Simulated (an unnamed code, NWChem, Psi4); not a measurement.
How long does CCSD(T) take for CH3K?

CH3K (SMILES [CH3][K]) has 5 atoms, and is taken here as neutral and with spin multiplicity 1. A run at the CCSD(T)/pcseg-2 level (105 basis functions) needed 2.7 min in the unnamed code, on 1 thread of an Arm Neoverse N1.

Neighbour distances: K–C 2.68 Å, C–H 1.10 Å. Single points with forces, computed with the unnamed code. Hardware for each run: 1 thread of an Arm Neoverse N1.

Method   Basis                    Energy (hartree)  Correlation energy (hartree)  HOMO–LUMO gap (eV)  Dipole (D)  Wall time  Notes
BLYP     def2-SVP (53 functions)  −639.64802        –                             1.30                5.61        9.6 s
HF       def2-SVP (53 functions)  −638.60399        –                             5.94                8.55        1.7 s
B3LYP    6-31G* (56 functions)    −639.77147        –                             2.26                5.99        8.1 s
PBE0     def2-SVP (53 functions)  −639.45500        –                             2.58                7.02        6.9 s
CCSD(T)  pcseg-2 (105 functions)  −639.12221        −0.39954                      –                   –           2.7 min    6 frozen orbitals

With matching settings and hardware, PBE0/def2-SVP took about 4.1 times as long as HF/def2-SVP. No ratio to HF/def2-SVP is drawn for B3LYP/6-31G* or CCSD(T)/pcseg-2, since the runs differ in settings.

The geometry is the same as above. Single points, run with Psi4 1.11. Hardware for each run: 1 thread of an AMD EPYC 9R45 (Zen 5).

Method      Basis                       Energy (hartree)  Correlation energy (hartree)  HOMO–LUMO gap (eV)  Dipole (D)  Notes
ωB97X-V     def2-TZVPP (106 functions)  −639.70689        –                             5.89                8.30
DSD-PBEP86  def2-TZVPP (106 functions)  −639.36060        –                             –                   –           6 frozen orbitals; density fitting for correlation
MP2         pcSseg-2 (128 functions)    −638.93665        −0.20634                      –                   –           10 frozen orbitals; unrestricted; density fitting for correlation
MP3         def2-TZVPP (106 functions)  −639.11784        −0.39164                      –                   –           6 frozen orbitals

No ratio to ωB97X-V/def2-TZVPP is drawn for DSD-PBEP86/def2-TZVPP, MP2/pcSseg-2 or MP3/def2-TZVPP, since the runs differ in settings.

The geometry is the same as above. Single points, run with NWChem 7.3.0.

Method   Basis                    Energy (hartree)  Dipole (D)  Hardware
PBE-D2   def2-SVP (53 functions)  −639.40131        5.93        1 thread, Intel Xeon 6975P-C (Granite Rapids)
r²SCAN   aug-pcseg-0              −638.45113        –           1 thread, AMD EPYC 7R13 (Zen 3)
PBE0-D2  def2-SVPD                −639.46115        –           1 thread, Intel Xeon 6975P-C (Granite Rapids)

No ratio to PBE-D2/def2-SVP is drawn for r²SCAN/aug-pcseg-0 or PBE0-D2/def2-SVPD, since the runs differ in hardware or settings.

The CCSD(T)/pcseg-2 run was launched with:
    dft run input.yaml --threads 1 --pin off --max-ram 2610MiB --events-out events.jsonl --progress --plain --runs-dir runs

Times are wall-clock times, each measured once on a host shared with other jobs, which makes it rough. The times of the unnamed code are those of a development build of December 2026. Unless noted, its times include a search for a lower state from other starts. Results belong to these settings; their convergence is not shown here.
